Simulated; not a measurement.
# The cost of calculations on GaBHS

GaBHS has 4 atoms, and is taken here with a charge of +1 and with spin multiplicity 3, which need not be its ground state. A run at the CCSDT(Q)/cc-pVDZ level (64 basis functions) took 5.5 min, on 1 thread of an Arm Neoverse N1. Every run below took under ten minutes.

Neighbour distances: Ga–S 2.01 Å, Ga–B 2.01 Å, B–H 1.19 Å. Single points, run with an electronic-structure code. Settings: cc-pVDZ (64 functions); unrestricted. Each one ran with 1 thread of an Arm Neoverse N1.

| Method | Energy (hartree) | Correlation energy (hartree) | Wall time | Notes |
| --- | --- | --- | --- | --- |
| PBE | −2347.55048 | – | 21 s |  |
| r²SCAN | −2348.00190 | – | 56 s |  |
| HF | −2345.68002 | – | 15 s |  |
| B3LYP | −2348.12846 | – | 16 s |  |
| HSE06 | −2347.62245 | – | 17 s |  |
| PBE0 | −2347.63185 | – | 15 s |  |
| B2PLYP | −2347.47560 | – | 25 s | 20 frozen orbitals |
| MP2 | −2345.86902 | −0.18899 | 4.1 s | 20 frozen orbitals; no search from other starts |
| RPA@PBE | −2346.02812 | −0.38621 | 30 s | 20 frozen orbitals |
| CCSD(T) | −2345.91504 | −0.23502 | 51 s | 20 frozen orbitals |
| CCSDT(Q) | −2345.91715 | −0.23712 | 5.5 min | 20 frozen orbitals |

No ratio to PBE is drawn for the higher levels, because of different settings or searches for a lower state. CCSDT(Q) lies 2.11 millihartree below CCSD(T).

The CCSDT(Q) run was launched with `dft run in.yaml --threads 1 --pin off --events-out ev --progress --plain --max-ram 2393MiB`.

Times are wall-clock times, each measured once on a shared host, where other jobs can slow it. The program was a development build of December 2026, and later builds may differ in speed. Unless noted, its times include a search for a lower state from other starts. Results belong to these settings; their convergence is not shown here.
